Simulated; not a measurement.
# How long does r²SCAN take for BaBiO3?

The system is a crystal of composition BaBiO3. A relaxation of cell and atoms at the r²SCAN level (10 atoms, 8×8×8 k mesh) needed 6.2 min, on 2 threads of an Intel Xeon Platinum 8488C (Sapphire Rapids). Every run below took under ten minutes.

Starting cell: 10 atoms, space group C2/m, edges of 6.146, 6.146 and 6.191 Å, angles of 120.1°, 120.1° and 60°, 16.51 Å³ per atom. Relaxations of cell and atoms, computed with an electronic-structure code. Settings: no spin polarisation.
- PBE (plane waves to 420 eV with PAW (an earlier set); 4×4×4 mesh): 29 s on 4 threads of an AMD EPYC 9R14 (Zen 4); relaxed volume 17.05 Å³/atom, no gap
- PBEsol (plane waves to 420 eV with PAW (an earlier set); 4×4×4 mesh): 22 s on 4 threads of an AMD EPYC 9R14 (Zen 4); relaxed volume 16.36 Å³/atom, no gap
- r²SCAN (plane waves to 500 eV with PAW; 8×8×8 mesh; also fields on a grid): 6.2 min on 2 threads of an Intel Xeon Platinum 8488C (Sapphire Rapids); relaxed volume 16.57 Å³/atom, gap 0.29 eV

No ratio to PBE is drawn for r²SCAN, since the runs differ in hardware and settings.

The r²SCAN run was launched with `dft run input.yaml --threads 2 --pin off --max-ram 5120MiB --backend cpu --events-out ev --progress --plain --runs-dir out`.

Times are wall-clock times, each measured once on a host shared with other jobs, which makes it rough. The program was a development build of December 2026, and later builds may differ in speed. Gaps are read on the k mesh, which can miss the band edges. Results belong to these settings; their convergence is not shown here.
